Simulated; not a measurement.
# LaIr5: results and run times by method

The system is a crystal of composition LaIr5. A relaxation of cell and atoms at the r²SCAN level (6 atoms, 9×9×8 k mesh) needed 12 s, on 8 threads of an AMD EPYC 9R45 (Zen 5). Every run below took under a minute.

Starting cell: 6 atoms, space group P6/mmm, edges of 5.422, 5.422 and 4.197 Å, angles of 90°, 90° and 120°, 17.81 Å³ per atom. Relaxations of cell and atoms, computed with an electronic-structure code. Settings: a 9×9×8 k mesh; no spin polarisation.

| Method | Basis | Relaxed volume (Å³/atom) | Gap (eV) | Wall time | Hardware |
| --- | --- | --- | --- | --- | --- |
| PBE | PAW, 420 eV | 18.11 | none | 23 s | 8 threads, Arm Neoverse V1 |
| PBEsol | PAW, 420 eV | 17.48 | none | 8.9 s | 8 threads, Intel Xeon 6975P-C (Granite Rapids) |
| r²SCAN | PAW, 500 eV | 17.80 | none | 12 s | 8 threads, AMD EPYC 9R45 (Zen 5) |

No ratio to PBE is drawn for r²SCAN, since the runs differ in hardware and settings.

The r²SCAN run was launched with `dft run input.yaml --threads 8 --pin off --max-ram 14336MiB --backend cpu --events-out ev --progress --plain --runs-dir out`.

Times are wall-clock times, each measured once on a shared host, where other jobs can slow it. The times of the program are those of a development build of December 2026. Results belong to these settings; their convergence is not shown here.
